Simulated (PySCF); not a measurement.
The cost of calculations on C6H7O3S2

C6H7O3S2 (SMILES CCc1ccc(S(=O)(=O)[O-])s1) has 18 atoms, and is taken here with a charge of −1 and with spin multiplicity 1. An NMR calculation at the B3LYP/pcSseg-2 level (508 basis functions) took 64 s in PySCF, on 2 threads of an AMD EPYC 9R45 (Zen 5). Every run below took under five minutes.

Neighbour distances: S–O 1.47 to 1.48 Å, C–S 1.72 to 1.81 Å, C–C 1.37 to 1.53 Å, C–H 1.09 to 1.10 Å. NMR calculations, computed with PySCF 2.14.0 (with in-house routines). Settings: density fitting. Each one ran with 2 threads of an AMD EPYC 9R45 (Zen 5).

Method  Basis                     Mean C shielding (ppm)  Mean H shielding (ppm)  HOMO–LUMO gap (eV)  Wall time  Notes
B3LYP   pcSseg-2 (508 functions)  70.8                    28.25                   4.88                64 s
PBE0    pcSseg-1 (236 functions)  80.4                    28.26                   5.30                18 s       also field gradients

No cost ratio is given, since the runs differ in settings.

Times are wall-clock times, each measured once on a shared host, where other jobs can slow it. The results hold for the settings shown, and need not be converged.
